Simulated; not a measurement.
# The cost of calculations on C2H7GaO3

C2H7GaO3 has 13 atoms, and is taken here with a charge of +1 and with spin multiplicity 2. A run at the MP2/def2-QZVPP level (584 basis functions) took 58 s, on one NVIDIA H100 GPU and 1 thread of an AMD EPYC 7R13 (Zen 3). Every run below took under a minute.

Neighbour distances: Ga–O 1.77 to 1.78 Å, C–O 1.40 Å, O–H 0.96 Å, C–H 1.10 to 1.11 Å. The geometry need not be a minimum. Single points, run with an electronic-structure code. Settings: unrestricted. Each run used one NVIDIA H100 GPU and 1 thread of an AMD EPYC 7R13 (Zen 3).

| Method | Basis | Energy (hartree) | Correlation energy (hartree) | Wall time | Notes |
| --- | --- | --- | --- | --- | --- |
| PBE | def2-TZVP (245 functions) | −2230.15201 | – | 58 s |  |
| r²SCAN | def2-TZVP (245 functions) | −2230.61714 | – | 38 s |  |
| B3LYP | def2-TZVP (245 functions) | −2230.83063 | – | 22 s |  |
| PBE0 | def2-TZVP (245 functions) | −2230.17967 | – | 14 s |  |
| ωB97M-V | def2-TZVP (245 functions) | −2230.53935 | – | 45 s |  |
| B2PLYP | def2-TZVP (245 functions) | −2230.12304 | – | 26 s | 19 frozen orbitals |
| MP2 | def2-TZVPP (301 functions) | −2228.58843 | −1.08611 | 24 s | 19 frozen orbitals |
| MP2 | def2-QZVPP (584 functions) | −2228.72567 | −1.16744 | 58 s | 19 frozen orbitals |

No ratio to PBE/def2-TZVP is drawn for the higher levels, because of different settings or searches for a lower state.

The MP2/def2-QZVPP run was launched with `dft run in.yaml --threads 1 --pin off --events-out ev --progress --plain --max-ram 16896MiB --backend cuda --devices 0, --max-vram 18GiB`.

Each time is the wall time of a single run on a host shared with other jobs, which makes it rough. Other jobs may have used the GPU too. The times of the program are those of a development build of December 2026. Unless noted, its times include a search for a lower state from other starts. Results belong to these settings; their convergence is not shown here.
